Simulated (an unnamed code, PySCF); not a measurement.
# What PBE and MP2 cost for Si2H6

Si2H6 has 8 atoms, and is taken here with a charge of +1 and with spin multiplicity 2. A run at the MP2/aug-cc-pVQZ level (444 basis functions) finished in 17 s in the unnamed code, on 4 threads of an Arm Neoverse V2.

Neighbour distances: Si–H 1.47 Å. No bond of normal length joins SiH3 and SiH3, which come within 2.79 Å. Single points, run with the unnamed code. Settings: unrestricted. Each one ran with 4 threads of an Arm Neoverse V2.

| Method | Basis | Energy (hartree) | Wall time | Notes |
| --- | --- | --- | --- | --- |
| PBE | def2-TZVPP | −581.92441 | 1.1 s | also forces |
| HF | def2-TZVPP | −581.05093 | 0.84 s | also forces |
| B3LYP | def2-TZVPP | −582.29195 | 1.6 s | also forces |
| PBE0 | def2-TZVPP | −581.98752 | 2.0 s | also forces |
| ωB97M-V | def2-TZVPP | −582.16691 | 4.7 s | also forces |
| B2PLYP | def2-TZVPP | −581.98922 | 1.9 s |  |
| MP2 | aug-cc-pVQZ (444 functions) | −581.31535 | 17 s |  |
| CCSD(T) | cc-pVDZ (66 functions) | −581.27526 | 1.1 s |  |

No ratio to PBE/def2-TZVPP is drawn for the higher levels, because of different settings or searches for a lower state.

Neighbour distances: Si–H 1.47 Å. No bond of normal length joins SiH3 and SiH3, which come within 2.79 Å. Single points, computed with PySCF 2.14.0. Settings: def2-TZVPP (168 functions); unrestricted; density fitting. Hardware for each run: 4 threads of an Arm Neoverse V1.

| Method | Energy (hartree) | Notes |
| --- | --- | --- |
| PBE | −581.92449 |  |
| HF | −581.05092 |  |
| PBE0 | −581.98758 |  |
| B2PLYP | −581.98921 | 10 frozen orbitals |

The MP2/aug-cc-pVQZ run was launched with `dft run input.yaml --threads 4 --pin off --max-ram 11264MiB --backend cpu --events-out ev --progress --plain --runs-dir out`.

Each time is the wall time of a single run on a shared host, where other jobs can slow it. The times of the unnamed code are those of a development build of December 2026. Unless noted, its times include a search for a lower state from other starts. Results belong to these settings; their convergence is not shown here.
